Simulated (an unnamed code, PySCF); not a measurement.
# C5H5ClN2: results and run times by method

C5H5ClN2 (SMILES Cc1ccnc(Cl)n1) has 13 atoms, and is taken here as neutral and with spin multiplicity 1. A run at the CCSD(T)/def2-SVP level (141 basis functions) needed 76 s in the unnamed code, on 2 threads of an Intel Xeon at 2.5 GHz (Skylake/Cascade Lake).

Neighbour distances: C–Cl 1.75 Å, C–N 1.32 to 1.34 Å, C–C 1.39 to 1.50 Å, C–H 1.09 to 1.10 Å. Single points, computed with the unnamed code. Each run used 2 threads of an Intel Xeon at 2.5 GHz (Skylake/Cascade Lake).

| Method | Basis | Energy (hartree) | Correlation energy (hartree) | Wall time | Notes |
| --- | --- | --- | --- | --- | --- |
| MP2 | def2-TZVPP (329 functions) | −762.14166 | −1.37053 | 42 s | 12 frozen orbitals |
| CCSD(T) | def2-SVP (141 functions) | −761.47099 | −1.19658 | 76 s | 12 frozen orbitals |

No ratio is drawn from the two times, since the runs differ in settings.

Another geometry was used too. Neighbour distances: C–Cl 1.71 Å, C–N 1.32 to 1.33 Å, C–C 1.38 to 1.49 Å, C–H 1.08 to 1.09 Å. Single point, run with PySCF 2.14.0 (with in-house routines). Settings: def2-SVP (141 functions); density fitting; continuum solvent, dichloromethane; B3LYP. Result: energy −762.89655 hartree, HOMO–LUMO gap 5.98 eV, dipole 4.83 D.

Neighbour distances: C–Cl 1.71 Å, C–N 1.32 to 1.33 Å, C–C 1.38 to 1.49 Å, C–H 1.08 to 1.09 Å. Single point, run with the unnamed code. Settings: def2-SVP (141 functions); no search from other starts. r²SCAN-D4 took 6.3 s on 2 threads of an Intel Xeon at 2.5 GHz (Skylake/Cascade Lake). Result: energy −762.67929 hartree, HOMO–LUMO gap 4.19 eV.

The CCSD(T)/def2-SVP run was launched with `dft run input.yaml --threads 2 --pin off --max-ram 5220MiB --events-out events.jsonl --progress --plain --runs-dir runs`.

Each time is the wall time of a single run on a host shared with other jobs, which makes it rough. The times of the unnamed code are those of a development build of December 2026. Unless noted, its times include a search for a lower state from other starts. The results hold for the settings shown, and need not be converged.
